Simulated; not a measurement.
BSiOBr at 3 levels of theory: results, times and hardware

BSiOBr (SMILES BrB1O[Si]1) has 4 atoms, and is taken here as neutral and with spin multiplicity 1. A run at the CCSD(T)/def2-TZVPP level (152 basis functions) took 38 s, on 1 thread of an Intel Xeon Platinum 8375C (Ice Lake). Every run below took under a minute.

Neighbour distances: B–Br 1.89 Å, Si–O 1.77 Å, B–Si 1.93 Å, B–O 1.35 Å. Single points, run with an electronic-structure code. Each one ran with 1 thread of an Intel Xeon Platinum 8375C (Ice Lake).

Method   Basis                       Energy (hartree)  Correlation energy (hartree)  HOMO–LUMO gap (eV)  Dipole (D)  Wall time  Notes
PBE0     def2-TZVPD (177 functions)  −2963.26845       –                             3.59                1.72        6.0 s      also forces
CCSD(T)  def2-TZVPP (152 functions)  −2961.71176       −0.73776                      –                   –           38 s       16 frozen orbitals

No cost ratio is given, since the runs differ in settings.

Another geometry was used too. Neighbour distances: B–Br 1.89 Å, Si–O 1.78 Å, B–Si 1.92 Å, B–O 1.35 Å. Single point, run with an electronic-structure code. Settings: def2-SVP (78 functions); no search from other starts. r²SCAN-D4 took 1.3 s on 1 thread of an Intel Xeon Platinum 8375C (Ice Lake). Result: energy −2963.18274 hartree, HOMO–LUMO gap 2.01 eV.

The CCSD(T)/def2-TZVPP run was launched with:
    dft run input.yaml --threads 1 --pin off --max-ram 2610MiB --events-out events.jsonl --progress --plain --runs-dir runs

Each time is the wall time of a single run on a shared host, where other jobs can slow it. The times of the program are those of a development build of December 2026. Unless noted, its times include a search for a lower state from other starts. The results hold for the settings shown, and need not be converged.
